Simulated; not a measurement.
# Sn2Te4 at 6 levels of theory: results, times and hardware

Sn2Te4 has 6 atoms, and is taken here as neutral and with spin multiplicity 1. A run at the CCSD(T)/def2-SVP level (156 basis functions) finished in 1.9 min, on 4 threads of an Arm Neoverse V2, building on an earlier run. Every run below took under five minutes.

Neighbour distances: Te–Te 2.82 Å, Sn–Te 2.86 to 3.05 Å. Single points, run with an electronic-structure code. Settings: no search from other starts; core potential; started from an earlier run. Each one ran with 4 threads of an Arm Neoverse V2.

| Method | Basis | Energy (hartree) | Correlation energy (hartree) | HOMO–LUMO gap (eV) | Dipole (D) | Wall time | Notes |
| --- | --- | --- | --- | --- | --- | --- | --- |
| LDA | def2-TZVP (300 functions) | −1498.79740 | – | 1.03 | – | 2.9 s |  |
| PBE-D4 | def2-TZVP (300 functions) | −1500.97760 | – | 1.09 | 1.30 | 6.5 s | also forces |
| r²SCAN-D4 | def2-TZVP (300 functions) | −1501.55340 | – | 1.32 | – | 11 s |  |
| CAM-B3LYP-D4 | def2-TZVP (300 functions) | −1500.90388 | – | 4.49 | – | 16 s |  |
| PBE0-D4 | def2-TZVP (300 functions) | −1501.04658 | – | 2.55 | – | 19 s |  |
| CCSD(T) | def2-SVP (156 functions) | −1495.61079 | −0.72508 | – | – | 1.9 min | 24 frozen orbitals |

No ratio to PBE-D4/def2-TZVP is drawn for the higher levels, since the runs differ in settings.

The CCSD(T)/def2-SVP run was launched with `dft run in.yaml --threads 4 --pin off --events-out ev --progress --plain --max-ram 4787MiB`.

Each time is the wall time of a single run on a host shared with other jobs, which makes it rough. The times of the program are those of a development build of December 2026. Results belong to these settings; their convergence is not shown here.
